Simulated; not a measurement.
# The cost of calculations on C5H7GeNO

C5H7GeNO (SMILES O=Cc1c[nH]c[c]1[GeH3]) has 15 atoms, and is taken here as neutral and with spin multiplicity 1. A run at the r²SCAN-D4/def2-SVP level (165 basis functions) took 9.9 s, on 2 threads of an Arm Neoverse N1. Every run below took under a minute.

Neighbour distances include: Ge–C 1.93 Å, C–O 1.21 Å, C–N 1.35 to 1.37 Å, C–C 1.36 to 1.43 Å. Single points, computed with an electronic-structure code. Each run used 2 threads of an Arm Neoverse N1.

| Method | Basis | Energy (hartree) | HOMO–LUMO gap (eV) | Wall time | Notes |
| --- | --- | --- | --- | --- | --- |
| r²SCAN-D4 | def2-SVP (165 functions) | −2401.02127 | 4.02 | 9.9 s | no search from other starts |
| HF | STO-3G (60 functions) | −2370.40575 | – | 1.1 s |  |

No ratio is drawn from the two times, since the runs differ in settings.

The r²SCAN-D4/def2-SVP run was launched with `dft run input.yaml --threads 2 --pin off --max-ram 5220MiB --events-out events.jsonl --progress --plain --runs-dir runs`.

Each time is the wall time of a single run on a shared host, where other jobs can slow it. The program was a development build of December 2026, and later builds may differ in speed. Unless noted, its times include a search for a lower state from other starts. The results hold for the settings shown, and need not be converged.
